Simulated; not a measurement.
# Timings for SnH2S2Cl2: CCSD(T) and ωB97X-V

SnH2S2Cl2 (SMILES [SH][Sn]([SH])([Cl])[Cl]) has 7 atoms, and is taken here as neutral and with spin multiplicity 3, which need not be its ground state. A run at the ωB97X-V/def2-TZVP level (210 basis functions) needed 30 s, on 4 threads of an Arm Neoverse V2. Every run below took under a minute.

Neighbour distances: Sn–Cl 2.32 Å, Sn–S 2.37 Å, S–H 1.35 Å. Single points, computed with an electronic-structure code. Settings: unrestricted. Hardware for each run: 4 threads of an Arm Neoverse V2.

| Method | Basis | Energy (hartree) | Correlation energy (hartree) | Dipole (D) | Wall time | Notes |
| --- | --- | --- | --- | --- | --- | --- |
| ωB97X-V | def2-TZVP (210 functions) | −1932.05197 | – | 5.11 | 30 s | density fitting; core potential; also forces |
| CCSD(T) | STO-3G (65 functions) | −7660.08272 | −0.09250 | – | 12 s | 38 frozen orbitals |

No cost ratio is given, since the runs differ in settings.

The ωB97X-V/def2-TZVP run was launched with `dft run in.yaml --threads 4 --pin off --events-out ev --progress --plain --max-ram 10444MiB`.

Each time is the wall time of a single run on a shared host, where other jobs can slow it. The times of the program are those of a development build of December 2026. Unless noted, its times include a search for a lower state from other starts. Results belong to these settings; their convergence is not shown here.
